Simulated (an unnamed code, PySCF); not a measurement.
# How long does CCSD(T) take for C4H8B2FN?

C4H8B2FN (SMILES BNBC1C=C(F)C1) has 16 atoms, and is taken here as neutral and with spin multiplicity 1. A run at the CCSD(T)/def2-SVP level (152 basis functions) took 47 s in the unnamed code, on 4 threads of an Arm Neoverse V1.

Neighbour distances include: C–F 1.33 Å, C–C 1.35 to 1.58 Å, B–N 1.42 to 1.44 Å, B–C 1.57 Å. Single points, computed with the unnamed code. Each one ran with 4 threads of an Arm Neoverse V1.
- MP2 (def2-TZVPP, 360 functions; 8 frozen orbitals): 9.9 s; energy −360.82610 hartree, correlation energy −1.29872 hartree
- CCSD(T) (def2-SVP, 152 functions; 8 frozen orbitals): 47 s; energy −360.26738 hartree, correlation energy −1.15077 hartree

No cost ratio is given, since the runs differ in settings.

Another geometry was used too. Neighbour distances include: C–F 1.34 Å, B–N 1.41 Å, C–C 1.32 to 1.56 Å, B–C 1.58 Å. NMR calculation with field gradients, run with PySCF 2.14.0 (with in-house routines). Settings: pcSseg-1 (176 functions); density fitting; PBE0. Result: mean C shielding 102.7 ppm, mean H shielding 27.03 ppm, HOMO–LUMO gap 5.68 eV.

Another geometry was used too. Neighbour distances include: C–F 1.34 Å, C–C 1.32 to 1.56 Å, B–N 1.41 Å, B–C 1.59 Å. Single point, computed with the unnamed code. Settings: def2-SVP (152 functions); no search from other starts. r²SCAN-D4 took 2.0 s on 4 threads of an Arm Neoverse V1. Result: energy −361.05381 hartree.

The CCSD(T)/def2-SVP run was launched with `dft run input.yaml --threads 4 --pin off --max-ram 7830MiB --events-out events.jsonl --progress --plain --runs-dir runs`.

Times are wall-clock times, each measured once on a shared host, where other jobs can slow it. The times of the unnamed code are those of a development build of December 2026. Unless noted, its times include a search for a lower state from other starts. The results hold for the settings shown, and need not be converged.
